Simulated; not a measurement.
# Timings for AlC63: PBEsol and HSE06

The system is a supercell of composition AlC63 with a charge of +1 per cell. A run at the HSE06 level (64 atoms, 1×1×1 shifted k mesh) needed 91 s, on 7 threads of an Arm Neoverse V2. Every run below took under five minutes.

Cell: 64 atoms, edges of 7.108 Å, angles of 90°, 5.61 Å³ per atom. Single point with forces, populations and analysis of states, run with an electronic-structure code. Settings: plane waves to 420 eV with PAW; a 1×1×1 shifted k mesh; spin-polarised; symmetry off. HSE06 took 91 s on 7 threads of an Arm Neoverse V2. Result: largest force 0.287 eV/Å.

At one k point in this cell, the results of HSE06 may be off.

Starting cell: 64 atoms, edges of 7.108 Å, angles of 90°, 5.61 Å³ per atom. Its atoms' positions may differ from those above. Relaxation of the atoms, computed with an electronic-structure code. Further output: populations. Settings: plane waves to 420 eV with PAW; a 1×1×1 shifted k mesh; no spin polarisation; symmetry off. PBEsol took 40 s on 7 threads of an Arm Neoverse V2. Result: gap 0.08 eV.

The HSE06 run was launched with `dft run in.yaml --threads 7 --pin off --max-ram 13300MiB --runs-dir r --events-out ev --progress --plain`.

Each time is the wall time of a single run on a host shared with other jobs, which makes it rough. The times of the program are those of a development build of December 2026. With spin, its times can include a search for a lower state. Gaps lie between the cell's highest filled and lowest empty level on the k mesh. The 1×1×1 mesh is coarse, and a denser one would cost more. Results belong to these settings; their convergence is not shown here.
